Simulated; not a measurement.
# What SVWN5 and r²SCAN cost for HfICl3

HfICl3 (SMILES [Cl][Hf]([Cl])([Cl])[I]) has 5 atoms, and is taken here as neutral and with spin multiplicity 3, which need not be its ground state. A run at the r²SCAN-D4/def2-SVP level (112 basis functions) took 6.0 s, on 2 threads of an Arm Neoverse V2. Every run below took under a minute.

Neighbour distances: Hf–I 2.81 Å, Hf–Cl 2.27 to 2.30 Å. Single point, computed with an electronic-structure code. Settings: def2-SVP (112 functions); unrestricted; no search from other starts; core potential. r²SCAN-D4 took 6.0 s on 2 threads of an Arm Neoverse V2. Result: energy −1726.11119 hartree.

Another geometry was used too. Neighbour distances: Hf–I 2.64 Å, Hf–Cl 2.26 to 2.35 Å. The geometry need not be a minimum. Single point with forces, run with an electronic-structure code. Settings: def2-SVP (112 functions); unrestricted; core potential. SVWN5 took 11 s on 4 threads of an Arm Neoverse V1. Result: energy −1721.05769 hartree, dipole 2.48 D.

The r²SCAN-D4 run was launched with `dft run input.yaml --threads 2 --pin off --max-ram 5220MiB --events-out events.jsonl --progress --plain --runs-dir runs`.

Each time is the wall time of a single run on a shared host, where other jobs can slow it. The times of the program are those of a development build of December 2026. Unless noted, its times include a search for a lower state from other starts. Results belong to these settings; their convergence is not shown here.
